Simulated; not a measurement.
NaSi2OCl2 at 2 levels of theory: results, times and hardware

NaSi2OCl2 (SMILES [O]1[Si]2[Si]34[Cl]->[Na]123<-[Cl]4) has 6 atoms, and is taken here as neutral and with spin multiplicity 2. A run at the r²SCAN-D4/def2-SVP level (101 basis functions) finished in 6.0 s, on 2 threads of an Arm Neoverse V1. Every run below took under ten seconds.

Neighbour distances include: Si–Cl 2.20 Å, Na–Cl 2.52 Å, Si–Si 2.46 Å, Na–Si 2.93 to 3.10 Å. Single points, computed with an electronic-structure code. Settings: unrestricted. Each one ran with 2 threads of an Arm Neoverse V1.

Method     Basis                     Energy (hartree)  Wall time  Notes
r²SCAN-D4  def2-SVP (101 functions)  −1736.28287       6.0 s      no search from other starts
HF         STO-3G (50 functions)     −1714.24298       1.6 s

No ratio is drawn from the two times, since the runs differ in settings.

The r²SCAN-D4/def2-SVP run was launched with:
    dft run input.yaml --threads 2 --pin off --max-ram 4350MiB --events-out events.jsonl --progress --plain --runs-dir runs

Each time is the wall time of a single run on a shared host, where other jobs can slow it. The program was a development build of December 2026, and later builds may differ in speed. Unless noted, its times include a search for a lower state from other starts. Results belong to these settings; their convergence is not shown here.
